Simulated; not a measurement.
How long does r²SCAN take for KPb26Se27?

The system is a supercell of composition KPb26Se27 with a charge of −1 per cell. A run at the r²SCAN level (54 atoms, 2×2×2 k mesh) finished in 2.2 min, on 4 threads of an Intel Xeon Platinum 8259CL (Cascade Lake). Every run below took under five minutes.

Starting cell: 54 atoms, edges of 12.985 Å, angles of 60°, 28.67 Å³ per atom. Relaxation of the atoms, computed with an electronic-structure code. Further output: populations and field gradients. Settings: plane waves to 420 eV with PAW; a 2×2×2 k mesh; no spin polarisation. PBE took 2.8 min on 4 threads of an Intel Xeon Platinum 8259CL (Cascade Lake). Result: gap 0.43 eV.

Cell: 54 atoms, edges of 12.985 Å, angles of 60°, 28.67 Å³ per atom. Its atoms' positions may differ from those above. Single point with forces, stress, populations and field gradients, computed with an electronic-structure code. Settings: plane waves to 500 eV with PAW; a 2×2×2 k mesh; no spin polarisation. r²SCAN took 2.2 min on 4 threads of an Intel Xeon Platinum 8259CL (Cascade Lake). Result: gap 0.70 eV, largest force 0.012 eV/Å.

The r²SCAN run was launched with:
    dft run input.yaml --threads 4 --pin off --max-ram 10240MiB --backend cpu --events-out ev --progress --plain --runs-dir out

Times are wall-clock times, each measured once on a shared host, where other jobs can slow it. The times of the program are those of a development build of December 2026. Gaps lie between the cell's highest filled and lowest empty level on the k mesh. The results hold for the settings shown, and need not be converged.
